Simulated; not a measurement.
# The cost of calculations on MgSi2H2Te

MgSi2H2Te has 6 atoms, and is taken here as neutral and with spin multiplicity 1. A run at the r²SCAN-D4/def2-SVP level (90 basis functions) took 4.5 s, on 1 thread of an Arm Neoverse V2.

Neighbour distances: Si–Te 2.47 to 2.60 Å, Mg–Si 2.50 to 2.53 Å, Si–H 1.55 Å. No bond of normal length joins MgSi2HTe and H, which come within 2.22 Å. Single points, run with an electronic-structure code. Hardware for each run: 1 thread of an Arm Neoverse V2.
- r²SCAN-D4 (def2-SVP, 90 functions; no search from other starts; core potential): 4.5 s; energy −1047.98440 hartree
- HF (STO-3G, 56 functions): 0.95 s; energy −7316.41554 hartree

No ratio is drawn from the two times, since the runs differ in settings.

The r²SCAN-D4/def2-SVP run was launched with `dft run input.yaml --threads 1 --pin off --max-ram 2610MiB --events-out events.jsonl --progress --plain --runs-dir runs`.

Times are wall-clock times, each measured once on a shared host, where other jobs can slow it. The program was a development build of December 2026, and later builds may differ in speed. Unless noted, its times include a search for a lower state from other starts. The results hold for the settings shown, and need not be converged.
